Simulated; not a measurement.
What HF and r²SCAN cost for C2H3F3

C2H3F3 (SMILES F.FC=CF) has 8 atoms, and is taken here as neutral and with spin multiplicity 1. A run at the r²SCAN-D4/def2-SVP level (85 basis functions) finished in 1.4 s, on 1 thread of an Intel Xeon Platinum 8488C (Sapphire Rapids). Every run below took under ten seconds.

Neighbour distances: C–F 1.33 to 1.34 Å, C–C 1.32 Å, F–H 0.94 Å, C–H 1.08 Å. No bond of normal length joins C2H2F2 and HF, which come within 1.96 Å. Single points, run with an electronic-structure code. Each one ran with 1 thread of an Intel Xeon Platinum 8488C (Sapphire Rapids).

Method     Basis                    Energy (hartree)  Wall time  Notes
r²SCAN-D4  def2-SVP (85 functions)  −377.01944        1.4 s      no search from other starts
HF         STO-3G (28 functions)    −370.55960        0.16 s

No ratio is drawn from the two times, since the runs differ in settings.

The r²SCAN-D4/def2-SVP run was launched with:
    dft run input.yaml --threads 1 --pin off --max-ram 2610MiB --events-out events.jsonl --progress --plain --runs-dir runs

Times are wall-clock times, each measured once on a host shared with other jobs, which makes it rough. The program was a development build of December 2026, and later builds may differ in speed. Unless noted, its times include a search for a lower state from other starts. Results belong to these settings; their convergence is not shown here.
